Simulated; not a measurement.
CH3ClSSn at 2 levels of theory: results, times and hardware

CH3ClSSn (SMILES C[S][Sn][Cl]) has 7 atoms, and is taken here as neutral and with spin multiplicity 1. A geometry optimisation at the CAM-B3LYP-D4/def2-SVP level (91 basis functions) finished in 37 s, on 1 thread of an Arm Neoverse V2. Every run below took under a minute.

Neighbour distances at the start: Sn–Cl 2.43 Å, Sn–S 2.47 Å, C–S 1.83 Å, C–H 1.11 Å. Geometry optimisations, run with an electronic-structure code. Settings: def2-SVP (91 functions); core potential. Each run used 1 thread of an Arm Neoverse V2.

Method        Energy (hartree)  Dipole (D)  Wall time
PBE-D4        −1111.98408       1.07        11 s
CAM-B3LYP-D4  −1112.37160       1.20        37 s

No ratio is drawn from the two times, because of possibly different numbers of steps.

The CAM-B3LYP-D4 run was launched with:
    dft run input.yaml --threads 1 --pin off --max-ram 2560MiB --backend cpu --events-out ev --progress --plain --runs-dir out

Times are wall-clock times, each measured once on a host shared with other jobs, which makes it rough. The program was a development build of December 2026, and later builds may differ in speed. Unless noted, its times include a search for a lower state from other starts. The results hold for the settings shown, and need not be converged.
